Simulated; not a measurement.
C2H5NSi at 11 levels of theory: results, times and hardware

C2H5NSi has 9 atoms, and is taken here as neutral and with spin multiplicity 1. A run at the CCSD(T)/def2-TZVPP level (205 basis functions) needed 66 s, on 2 threads of an Arm Neoverse V1.

Neighbour distances include: Si–N 1.78 Å, Si–C 1.89 to 2.18 Å, C–N 1.28 Å, C–C 1.52 Å. Single points, run with an electronic-structure code.

Method      Basis                       Energy (hartree)  Correlation energy (hartree)  HOMO–LUMO gap (eV)  Wall time  Hardware                    Notes
LDA         def2-TZVPP (205 functions)  −421.14351        –                             4.04                1.4 s      2 threads, Arm Neoverse V1
revPBE-D4   def2-TZVPP (205 functions)  −423.41408        –                             4.20                2.4 s      2 threads, Arm Neoverse V1
B97M-V      def2-TZVPP (205 functions)  −423.41217        –                             4.94                11 s       2 threads, Arm Neoverse V1
r²SCAN-D4   def2-TZVPP (205 functions)  −423.38649        –                             –                   4.0 s      2 threads, Arm Neoverse V2
HSE06-D4    def2-TZVPP (205 functions)  −423.20006        –                             5.96                3.2 s      2 threads, Arm Neoverse V1
PBE0-D4     def2-TZVPP (205 functions)  −423.21449        –                             6.76                3.0 s      2 threads, Arm Neoverse V1
r²SCANh-D4  def2-TZVPP (205 functions)  −423.37838        –                             5.63                5.5 s      2 threads, Arm Neoverse V1
B2PLYP      def2-TZVPP (205 functions)  −423.25637        –                             –                   6.0 s      2 threads, Arm Neoverse V1  8 frozen orbitals
MP2         def2-QZVPP (391 functions)  −422.76027        −0.68389                      –                   22 s       2 threads, Arm Neoverse V1  8 frozen orbitals
RPA@PBE     def2-TZVPP (205 functions)  −423.08579        −1.07164                      –                   6.0 s      2 threads, Arm Neoverse V1  8 frozen orbitals
CCSD(T)     def2-TZVPP (205 functions)  −422.76560        −0.70443                      –                   66 s       2 threads, Arm Neoverse V1  8 frozen orbitals

With matching settings and hardware, B2PLYP/def2-TZVPP took about 4.1 times as long as LDA/def2-TZVPP, RPA@PBE/def2-TZVPP about 4.1 times and CCSD(T)/def2-TZVPP about 45 times. No ratio to LDA/def2-TZVPP is drawn for r²SCAN-D4/def2-TZVPP or MP2/def2-QZVPP, since the runs differ in hardware or settings.

The CCSD(T)/def2-TZVPP run was launched with:
    dft run in.yaml --threads 2 --pin off --events-out ev --progress --plain --max-ram 4352MiB

Each time is the wall time of a single run on a host shared with other jobs, which makes it rough. The program was a development build of December 2026, and later builds may differ in speed. Unless noted, its times include a search for a lower state from other starts. The results hold for the settings shown, and need not be converged.
